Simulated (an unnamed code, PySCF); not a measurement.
# C4H7B at 6 levels of theory: results, times and hardware

C4H7B (SMILES BC1C=CC1) has 12 atoms, and is taken here as neutral and with spin multiplicity 1. An NMR calculation at the B3LYP/pcSseg-2 level (278 basis functions) finished in 33 s in PySCF, on 1 thread of an Arm Neoverse V1.

Neighbour distances: C–C 1.34 to 1.56 Å, B–C 1.55 Å, C–H 1.09 to 1.12 Å, B–H 1.21 Å. NMR calculations, run with PySCF 2.14.0 (with in-house routines). Settings: pcSseg-2 (278 functions); density fitting. Each run used 1 thread of an Arm Neoverse V1.
- BP86: 46 s; mean C shielding 79.3 ppm, mean H shielding 25.91 ppm, HOMO–LUMO gap 3.72 eV
- PBE: 46 s; mean C shielding 79.1 ppm, mean H shielding 25.81 ppm, HOMO–LUMO gap 3.66 eV
- B3LYP: 33 s; mean C shielding 79.6 ppm, mean H shielding 26.22 ppm, HOMO–LUMO gap 5.31 eV
- PBE0: 37 s; mean C shielding 84.9 ppm, mean H shielding 26.01 ppm, HOMO–LUMO gap 5.76 eV
- WP04: 38 s; mean C shielding 74.0 ppm, mean H shielding 26.86 ppm, HOMO–LUMO gap 5.11 eV

With matching settings and hardware, PBE0 took about 0.81 times as long as PBE. A ratio under one can come from fewer iterations or a quieter host.

Another geometry was used too. Neighbour distances: C–C 1.33 to 1.56 Å, B–C 1.56 Å, C–H 1.08 to 1.10 Å, B–H 1.17 Å. Single point, run with the unnamed code. Settings: def2-SVP (105 functions); no search from other starts. r²SCAN-D4 result: energy −181.13937 hartree.

The r²SCAN-D4/def2-SVP run was launched with `dft run input.yaml --threads 2 --pin off --max-ram 4350MiB --events-out events.jsonl --progress --plain --runs-dir runs`.

Times are wall-clock times, each measured once on a host shared with other jobs, which makes it rough. The results hold for the settings shown, and need not be converged.
